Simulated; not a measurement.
# Timings for In31As32: PBEsol and HSE06

The system is a supercell of composition In31As32 with a charge of −3 per cell. A run at the HSE06 level (63 atoms, 1×1×1 shifted k mesh) finished in 99 s, on one NVIDIA H100 GPU and 4 threads of an AMD EPYC 7R13 (Zen 3). Every run below took under five minutes.

Cell: 63 atoms, edges of 12.175 Å, angles of 90°, 28.64 Å³ per atom. Single point with forces, populations, fields on a grid and analysis of states, computed with an electronic-structure code. Settings: plane waves to 420 eV with PAW; a 1×1×1 shifted k mesh; no spin polarisation; symmetry off. HSE06 took 99 s on one NVIDIA H100 GPU and 4 threads of an AMD EPYC 7R13 (Zen 3). Result: largest force 0.262 eV/Å.

At one k point in this cell, the results of HSE06 may be off.

Starting cell: 63 atoms, edges of 12.175 Å, angles of 90°, 28.64 Å³ per atom. Its atoms' positions may differ from those above. Relaxation of the atoms, run with an electronic-structure code. Further output: populations. Settings: plane waves to 420 eV with PAW; a 1×1×1 shifted k mesh; no spin polarisation; symmetry off. PBEsol took 11 s on one NVIDIA H100 GPU and 4 threads of an AMD EPYC 7R13 (Zen 3). Result: gap 0.96 eV.

The HSE06 run was launched with `dft run in.yaml --threads 4 --pin off --max-ram 61750MiB --runs-dir r --events-out ev --progress --plain --backend cuda --devices 0, --max-vram 37GiB`.

Times are wall-clock times, each measured once on a host shared with other jobs, which makes it rough. Other jobs may have used the GPU too. The program was a development build of December 2026, and later builds may differ in speed. Gaps lie between the cell's highest filled and lowest empty level on the k mesh. Results belong to these settings; their convergence is not shown here.
